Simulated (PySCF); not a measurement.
# PbH4O2 at 5 levels of theory: results, times and hardware

PbH4O2 has 7 atoms, and is taken here with a charge of +2 and with spin multiplicity 1. A run at the ωB97X level (74 basis functions) finished in 3.3 s in PySCF, on 2 threads of an Arm Neoverse V1, building on an earlier run. Every run below took under ten seconds.

Neighbour distances: Pb–O 2.37 Å, O–H 0.98 Å. Single points with forces, run with PySCF 2.14.0. Settings: Pb def2-SVP with ECP60, O def2-SVP, H def2-SVP (74 functions); density fitting; started from an earlier run. Each one ran with 2 threads of an Arm Neoverse V1.

| Method | Energy (hartree) | HOMO–LUMO gap (eV) | Wall time |
| --- | --- | --- | --- |
| BP86 | −345.12931 | 4.47 | 2.8 s |
| PBE | −344.84799 | 4.45 | 2.8 s |
| M06-L | −345.09782 | 5.25 | 4.1 s |
| HF | −343.19443 | 14.07 | 0.80 s |

No ratio to PBE is drawn for M06-L, because of a start from an earlier run.

Another geometry was used too. Neighbour distances: Pb–O 2.35 to 2.36 Å, O–H 0.98 Å. Single point with forces, computed with PySCF 2.14.0. Settings: Pb def2-SVP with ECP60, O def2-SVP, H def2-SVP (74 functions); density fitting; started from an earlier run. ωB97X took 3.3 s on 2 threads of an Arm Neoverse V1. Result: energy −344.97879 hartree, HOMO–LUMO gap 11.72 eV.

The ωB97X run was launched with `OMP_NUM_THREADS=2 python run.py`.

Each time is the wall time of a single run on a shared host, where other jobs can slow it. The results hold for the settings shown, and need not be converged.
